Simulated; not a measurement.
# What r²SCAN and CCSD(T) cost for COSSe

COSSe (SMILES O=C1S[Se]1) has 4 atoms, and is taken here as neutral and with spin multiplicity 1. A run at the CCSD(T)/def2-TZVPP level (152 basis functions) finished in 62 s, on 1 thread of an Intel Xeon at 2.5 GHz (Skylake/Cascade Lake). Every run below took under five minutes.

Neighbour distances: Se–S 2.34 Å, C–Se 1.97 Å, C–S 1.75 Å, C–O 1.18 Å. Single points, computed with an electronic-structure code. Each one ran with 1 thread of an Intel Xeon at 2.5 GHz (Skylake/Cascade Lake).
- PBE0 (def2-TZVPD, 180 functions; also forces): 18 s; energy −2912.57060 hartree, HOMO–LUMO gap 3.66 eV, dipole 1.64 D
- CCSD(T) (def2-TZVPP, 152 functions; 16 frozen orbitals): 62 s; energy −2910.99558 hartree, correlation energy −0.87418 hartree

No ratio is drawn from the two times, since the runs differ in settings.

Another geometry was used too. Neighbour distances: Se–S 2.26 Å, C–Se 1.90 Å, C–S 1.70 Å, C–O 1.17 Å. Single point, computed with an electronic-structure code. Settings: def2-SVP (78 functions); no search from other starts. r²SCAN-D4 took 3.9 s on 1 thread of an Intel Xeon at 2.5 GHz (Skylake/Cascade Lake). Result: energy −2912.45942 hartree.

The CCSD(T)/def2-TZVPP run was launched with `dft run input.yaml --threads 1 --pin off --max-ram 2610MiB --events-out events.jsonl --progress --plain --runs-dir runs`.

Times are wall-clock times, each measured once on a host shared with other jobs, which makes it rough. The times of the program are those of a development build of December 2026. Unless noted, its times include a search for a lower state from other starts. The results hold for the settings shown, and need not be converged.
